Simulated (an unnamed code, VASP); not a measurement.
Timings for BaHg2O3: r²SCAN

The system is a crystal of composition BaHg2O3. A relaxation of cell and atoms at the r²SCAN+rVV10 level (6 atoms, 12×12×4 k mesh) took 93 min in VASP, with 1 MPI rank on an Intel Xeon.

Starting cell: 6 atoms, space group P-3m1, edges of 3.670, 3.670 and 8.152 Å, angles of 90°, 90° and 120°, 15.85 Å³ per atom. Relaxation of cell and atoms, computed with VASP 6.6.1. Settings: plane waves to 660 eV with PAW (Ba_sv, Hg, O); a 12×12×4 k mesh; no spin polarisation. r²SCAN+rVV10 took 93 min with 1 MPI rank on an Intel Xeon. Result: relaxed volume 16.25 Å³/atom, no gap.

The time of r²SCAN+rVV10 includes a first relaxation with PBE, which took 18 min.

Starting cell: 6 atoms, space group P-3m1, edges of 3.917, 3.917 and 9.587 Å, angles of 90°, 90° and 120°, 21.23 Å³ per atom. Relaxation of cell and atoms, run with the unnamed code. Settings: plane waves to 420 eV with PAW; a 6×6×2 k mesh; no spin polarisation; PBEsol. Result: relaxed volume 15.85 Å³/atom, no gap.

Each step of the r²SCAN+rVV10 run was launched with:
    mpirun -np 1 vasp_std > vasp.out

Each time is the wall time of a single run on a shared host, where other jobs can slow it. The unnamed code was a development build of December 2026. The results hold for the settings shown, and need not be converged.
